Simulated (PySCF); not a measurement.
# Timings for C3H8NOPSi: HCTH407 and PBE0

C3H8NOPSi (SMILES CC(C#N)O[SiH2]P) has 15 atoms, and is taken here as neutral and with spin multiplicity 1. A TDDFT calculation at the PBE0/def2-SVPD level (215 basis functions) took 27 s in PySCF, on 1 thread of an Arm Neoverse V2. Every run below took under a minute.

Neighbour distances include: Si–P 2.25 Å, Si–O 1.62 Å, C–O 1.40 Å, C–N 1.14 Å. TDDFT calculations with polarisability, run with PySCF 2.14.0 (with in-house routines). Settings: density fitting. Hardware for each run: 1 thread of an Arm Neoverse V2.

| Method | Basis | Lowest singlet excitation (eV) | HOMO–LUMO gap (eV) | Wall time | Notes |
| --- | --- | --- | --- | --- | --- |
| HCTH407 | 3-21G (87 functions) | 5.83 | 5.61 | 8.9 s | 6 singlets |
| PBE0 | def2-SVPD (215 functions) | 6.16 | 7.42 | 27 s | 6 singlets and 2 triplets |

No ratio is drawn from the two times, since the runs differ in settings.

Each time is the wall time of a single run on a host shared with other jobs, which makes it rough. The results hold for the settings shown, and need not be converged.
